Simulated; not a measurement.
How long does CCSD(T) take for GaH4Br?

GaH4Br has 6 atoms, and is taken here as neutral and with spin multiplicity 1. A run at the CCSD(T)/def2-TZVPP level (152 basis functions) took 37 s, on 2 threads of an Arm Neoverse V1. Every run below took under a minute.

Neighbour distances: Ga–Br 2.30 Å, Ga–H 1.56 Å, H–H 0.75 Å. No bond of normal length joins GaH2Br and H2, which come within 2.52 Å. Single points, run with an electronic-structure code. Each one ran with 2 threads of an Arm Neoverse V1.

Method     Basis                       Energy (hartree)  Correlation energy (hartree)  HOMO–LUMO gap (eV)  Wall time  Notes
BLYP-D4    def2-TZVPP (152 functions)  −4501.51736       –                             –                   1.6 s
PBE-D4     def2-TZVPP (152 functions)  −4500.73690       –                             –                   1.6 s
B97M-V     def2-TZVPP (152 functions)  −4500.59726       –                             –                   9.0 s
r²SCAN-D4  def2-TZVPP (152 functions)  −4501.39896       –                             –                   3.2 s
HF         STO-3G (40 functions)       −4447.85888       –                             –                   0.20 s
B3LYP-D4   def2-TZVPP (152 functions)  −4501.51977       –                             –                   2.3 s
PBE0-D4    def2-TZVPP (152 functions)  −4500.87134       –                             6.58                2.3 s
ωB97M-V    def2-TZVPP (152 functions)  −4501.15951       –                             –                   8.0 s
PBE-QIDH   def2-TZVPP (152 functions)  −4500.22550       –                             –                   4.0 s      18 frozen orbitals
MP2        def2-QZVPP (298 functions)  −4499.20645       −1.10557                      –                   14 s       18 frozen orbitals
RPA@PBE    def2-TZVPP (152 functions)  −4498.82226       −0.86011                      –                   3.1 s      18 frozen orbitals
CCSD(T)    def2-TZVPP (152 functions)  −4498.58518       −0.57493                      –                   37 s       18 frozen orbitals

At the same numerical settings on the same kind of machine, PBE-QIDH/def2-TZVPP took about 2.4 times as long as PBE-D4/def2-TZVPP, RPA@PBE/def2-TZVPP about 1.9 times and CCSD(T)/def2-TZVPP about 22 times. No ratio to PBE-D4/def2-TZVPP is drawn for MP2/def2-QZVPP, since the runs differ in settings.

The CCSD(T)/def2-TZVPP run was launched with:
    dft run in.yaml --threads 2 --pin off --events-out ev --progress --plain --max-ram 4352MiB

Times are wall-clock times, each measured once on a shared host, where other jobs can slow it. The program was a development build of December 2026, and later builds may differ in speed. Unless noted, its times include a search for a lower state from other starts. Results belong to these settings; their convergence is not shown here.
